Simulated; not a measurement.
# CBCl2F3O: results and run times by method

CBCl2F3O (SMILES FC(F)(F)OB(Cl)Cl) has 8 atoms, and is taken here as neutral and with spin multiplicity 3, which need not be its ground state. A run at the CCSD(T)/def2-SVP level (120 basis functions) needed 2.4 min, on 2 threads of an Arm Neoverse V1. Every run below took under five minutes.

Neighbour distances: B–Cl 1.91 to 1.92 Å, C–F 1.32 to 1.33 Å, C–O 1.34 Å, B–O 1.39 Å. Single points, computed with an electronic-structure code. Settings: unrestricted. Each run used 2 threads of an Arm Neoverse V1.
- MP2 (def2-TZVPP, 270 functions; 16 frozen orbitals): 40 s; energy −1356.49783 hartree, correlation energy −1.57291 hartree
- CCSD(T) (def2-SVP, 120 functions; 16 frozen orbitals): 2.4 min; energy −1355.32451 hartree, correlation energy −1.24871 hartree

No cost ratio is given, since the runs differ in settings.

Another geometry was used too. Neighbour distances: B–Cl 1.74 Å, C–F 1.32 Å, C–O 1.36 Å, B–O 1.36 Å. Single point, computed with an electronic-structure code. Settings: def2-SVPD (186 functions); unrestricted. PBE0 took 45 s on 2 threads of an Arm Neoverse V1. Result: energy −1356.70588 hartree.

The CCSD(T)/def2-SVP run was launched with `dft run input.yaml --threads 2 --pin off --max-ram 5220MiB --events-out events.jsonl --progress --plain --runs-dir runs`.

Each time is the wall time of a single run on a shared host, where other jobs can slow it. The program was a development build of December 2026, and later builds may differ in speed. Unless noted, its times include a search for a lower state from other starts. The results hold for the settings shown, and need not be converged.
